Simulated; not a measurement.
What r²SCAN and HSE06 cost for Ga46Si2N48

The system is a supercell of composition Ga46Si2N48. A run at the HSE06 level (96 atoms, 1×1×1 shifted k mesh) finished in 95 s, on one NVIDIA H100 GPU and 4 threads of an AMD EPYC 7R13 (Zen 3).

Cell: 96 atoms, edges of 9.548, 11.025 and 10.371 Å, angles of 90°, 11.37 Å³ per atom. Single points with forces, populations and analysis of states, run with an electronic-structure code. Settings: a 1×1×1 shifted k mesh; no spin polarisation; symmetry off. Hardware for each run: one NVIDIA H100 GPU and 4 threads of an AMD EPYC 7R13 (Zen 3).

Method  Basis        Gap (eV)  Largest force (eV/Å)  Wall time
r²SCAN  PAW, 500 eV  1.09      0.122                 15 s
HSE06   PAW, 420 eV  1.26      0.148                 95 s

No ratio is drawn from the two times, since the runs differ in settings. At one k point in this cell, the results of HSE06 may be off.

The HSE06 run was launched with:
    dft run in.yaml --threads 4 --pin off --max-ram 61750MiB --runs-dir r --events-out ev --progress --plain --backend cuda --devices 0, --max-vram 37GiB

Each time is the wall time of a single run on a shared host, where other jobs can slow it. Other jobs may have used the GPU too. The times of the program are those of a development build of December 2026. Gaps lie between the cell's highest filled and lowest empty level on the k mesh. Results belong to these settings; their convergence is not shown here.
